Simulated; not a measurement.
# Timings for CH4OSi2: PBE, PBE0 and more

CH4OSi2 (SMILES C#[Si][SiH2]O) has 8 atoms, and is taken here as neutral and with spin multiplicity 1. A geometry optimisation at the PBE0-D4/def2-TZVP level (160 basis functions) finished in 2.0 min, on 2 threads of an Arm Neoverse V2. Every run below took under ten minutes.

Neighbour distances at the start include: Si–Si 2.28 Å, Si–O 1.64 Å, Si–C 1.70 Å, Si–H 1.47 to 1.48 Å. Geometry optimisations, computed with an electronic-structure code.

| Method | Basis | Energy (hartree) | Dipole (D) | Wall time | Hardware | Notes |
| --- | --- | --- | --- | --- | --- | --- |
| PBE | def2-SVP (84 functions) | −693.99333 | 1.10 | 45 s | 1 thread, Intel Xeon 6975P-C (Granite Rapids) |  |
| PBE0-D4 | def2-TZVP (160 functions) | −694.40377 | 0.99 | 2.0 min | 2 threads, Arm Neoverse V2 |  |
| r²SCANh-D4 | STO-3G (32 functions) | −686.24139 | 0.72 | 5.1 min | 1 thread, Arm Neoverse V1 | unrestricted |

No ratio to PBE/def2-SVP is drawn for PBE0-D4/def2-TZVP or r²SCANh-D4/STO-3G, since the runs differ in hardware and settings.

The PBE0-D4/def2-TZVP run was launched with `dft run in.yaml --threads 2 --pin off --events-out ev --progress --plain --max-ram 4352MiB`.

Each time is the wall time of a single run on a host shared with other jobs, which makes it rough. The times of the program are those of a development build of December 2026. Unless noted, its times include a search for a lower state from other starts. The results hold for the settings shown, and need not be converged.
